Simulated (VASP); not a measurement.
# LuGeO2 at 2 levels of theory: results, times and hardware

The system is a crystal of composition LuGeO2. A run at the HSE06 level (4 atoms, 5×5×5 k mesh) needed 79 min in VASP, with 4 MPI ranks on an Intel Xeon Platinum 8375C (Ice Lake).

Cell: 4 atoms, space group R-3m, edges of 2.962, 2.962 and 5.818 Å, angles of 104.7°, 90° and 120°, 10.56 Å³ per atom. Single points with forces and stress, run with VASP 6.6.1. Settings: no spin polarisation.

| Method | Basis | k mesh | Gap (eV) | Pressure (GPa) | Largest force (eV/Å) | Wall time | Hardware | Notes |
| --- | --- | --- | --- | --- | --- | --- | --- | --- |
| PBE | PAW (Ge_d, Lu, O), 600 eV | 13×14×6 | none | 100.3 | 5.914 | 11 min | 1 MPI rank, AMD EPYC (Zen 5) | symmetry off |
| HSE06 | PAW (Ge_d, Lu, O), 520 eV | 5×5×5 | none | 99.4 | 6.096 | 79 min | 4 MPI ranks, Intel Xeon Platinum 8375C (Ice Lake) |  |

No cost ratio is given, since the runs differ in hardware and settings. The forces show that the atoms are well away from equilibrium. The time of HSE06 includes a first step with PBE, which took 16 s.

Each step of the HSE06 run was launched with `mpirun -np 4 vasp_std > vasp.out`.

Times are wall-clock times, each measured once on a host shared with other jobs, which makes it rough. The 5×5×5 mesh is coarse, and a denser one would cost more. The results hold for the settings shown, and need not be converged.
